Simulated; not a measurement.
# C6H17NO3Zr at 11 levels of theory: results, times and hardware

C6H17NO3Zr has 28 atoms, and is taken here as neutral and with spin multiplicity 1. A run at the CCSD(T)/def2-TZVPP level (604 basis functions) finished in 95 s, on one NVIDIA H100 GPU and 11 threads of an AMD EPYC 7R13 (Zen 3). Every run below took under five minutes.

Neighbour distances include: Zr–O 1.93 to 1.95 Å, Zr–N 2.04 Å, Zr–C 3.07 to 3.09 Å, C–O 1.39 to 1.40 Å. Single points, computed with an electronic-structure code. Settings: core potential. Each one ran with one NVIDIA H100 GPU and 11 threads of an AMD EPYC 7R13 (Zen 3).

| Method | Basis | Energy (hartree) | Correlation energy (hartree) | HOMO–LUMO gap (eV) | Dipole (D) | Wall time | Notes |
| --- | --- | --- | --- | --- | --- | --- | --- |
| LDA | def2-TZVPP (604 functions) | −562.36462 | – | 4.10 | – | 2.3 s |  |
| BLYP-D4 | def2-TZVPP (604 functions) | −566.61420 | – | 4.08 | – | 2.6 s |  |
| B97M-V | def2-TZVPP (604 functions) | −566.72563 | – | 4.50 | – | 3.5 s |  |
| r²SCAN-D4 | def2-TZVPP (604 functions) | −566.52717 | – | 4.75 | 0.11 | 5.0 s | also forces |
| BHLYP-D4 | def2-TZVPP (604 functions) | −566.42113 | – | 7.76 | – | 6.0 s |  |
| HSE06-D4 | def2-TZVPP (604 functions) | −566.15919 | – | 5.33 | – | 7.5 s |  |
| PBE0-D4 | def2-TZVPP (604 functions) | −566.18970 | – | 6.07 | – | 2.6 s |  |
| B2PLYP | def2-TZVPP (604 functions) | −566.28677 | – | – | – | 4.2 s | 10 frozen orbitals |
| MP2 | def2-QZVPP (1161 functions) | −565.66290 | −2.52929 | – | – | 7.5 s | 10 frozen orbitals |
| RPA@PBE | def2-TZVPP (604 functions) | −566.68901 | −3.72894 | – | – | 4.5 s | 10 frozen orbitals |
| CCSD(T) | def2-TZVPP (604 functions) | −565.61130 | −2.50655 | – | – | 95 s | 10 frozen orbitals |

No ratio to LDA/def2-TZVPP is drawn for the higher levels, because of different settings or a GPU on a shared host.

The CCSD(T)/def2-TZVPP run was launched with `dft run in.yaml --threads 11 --pin off --events-out ev --progress --plain --max-ram 174080MiB --backend cuda --devices 0, --max-vram 75GiB`.

Times are wall-clock times, each measured once on a shared host, where other jobs can slow it. The program was a development build of December 2026, and later builds may differ in speed. Unless noted, its times include a search for a lower state from other starts. Results belong to these settings; their convergence is not shown here.
